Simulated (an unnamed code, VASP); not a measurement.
# What r²SCAN cost for SrLuI5

The system is a crystal of composition SrLuI5. A relaxation of cell and atoms at the r²SCAN+rVV10 level (7 atoms, 6×6×6 k mesh) finished in 3.0 min in the unnamed code, on 4 threads of an Arm Neoverse V2.

Starting cell: 7 atoms, space group Immm, edges of 8.433 Å, angles of 140°, 106.8° and 86.9°, 50.74 Å³ per atom. Relaxation of cell and atoms, computed with the unnamed code. Further output: fields on a grid. Settings: plane waves to 500 eV with PAW; a 6×6×6 k mesh; no spin polarisation. r²SCAN+rVV10 took 3.0 min on 4 threads of an Arm Neoverse V2. Result: relaxed volume 51.41 Å³/atom, gap 2.30 eV.

The cell is the same as at the start above. Single point with forces and stress, computed with VASP 6.6.1. Settings: plane waves to 520 eV with PAW (I, Lu, Sr_sv); a 4×4×4 k mesh; no spin polarisation; PBEsol with 1 MPI rank on an Intel Xeon Platinum 8259CL (Cascade Lake). Result: gap 1.85 eV, pressure 0.1 GPa, largest force 0.021 eV/Å.

The r²SCAN+rVV10 run was launched with `dft run input.yaml --threads 4 --pin off --max-ram 4608MiB --backend cpu --events-out ev --progress --plain --runs-dir out`.

Each time is the wall time of a single run on a host shared with other jobs, which makes it rough. The times of the unnamed code are those of a development build of December 2026. Gaps are read on the k mesh, which can miss the band edges. Results belong to these settings; their convergence is not shown here.
